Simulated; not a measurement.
Timings for Ti3Cl3: PBE, MP2 and more

Ti3Cl3 has 6 atoms, and is taken here as neutral and with spin multiplicity 4, which need not be its ground state. A run at the MP2/def2-TZVP level (246 basis functions) took 37 s, on 4 threads of an Arm Neoverse V2, building on an earlier run. Every run below took under five minutes.

Neighbour distances: Ti–Ti 1.96 to 2.57 Å, Ti–Cl 2.24 to 2.63 Å. Single points, run with an electronic-structure code. Settings: unrestricted; no search from other starts. Each one ran with 4 threads of an Arm Neoverse V2.

Method     Basis                      Energy (hartree)  Correlation energy (hartree)  Wall time  Notes
PBE-D4     def2-TZVP (246 functions)  −3927.97177       –                             11 s       started from an earlier run
revPBE-D4  def2-TZVP (246 functions)  −3928.64710       –                             11 s       started from an earlier run
B97M-V     def2-TZVP (246 functions)  −3928.15104       –                             1.9 min    started from an earlier run
r²SCAN-D4  def2-TZVP (246 functions)  −3928.98638       –                             70 s       started from an earlier run
HF         STO-3G (81 functions)      −3882.97047       –                             3.6 s
PBE0-D4    def2-TZVP (246 functions)  −3928.07785       –                             40 s       started from an earlier run
MP2        def2-TZVP (246 functions)  −3925.33614       −1.45161                      37 s       30 frozen orbitals; started from an earlier run

No ratio to PBE-D4/def2-TZVP is drawn for the higher levels, because of a start from an earlier run. ⟨S²⟩ of the unrestricted determinant reaches 5.90, against 3.75 for a pure spin state.

The MP2/def2-TZVP run was launched with:
    dft run in.yaml --threads 4 --pin off --events-out ev --progress --plain --max-ram 4787MiB

Each time is the wall time of a single run on a shared host, where other jobs can slow it. The program was a development build of December 2026, and later builds may differ in speed. Results belong to these settings; their convergence is not shown here.
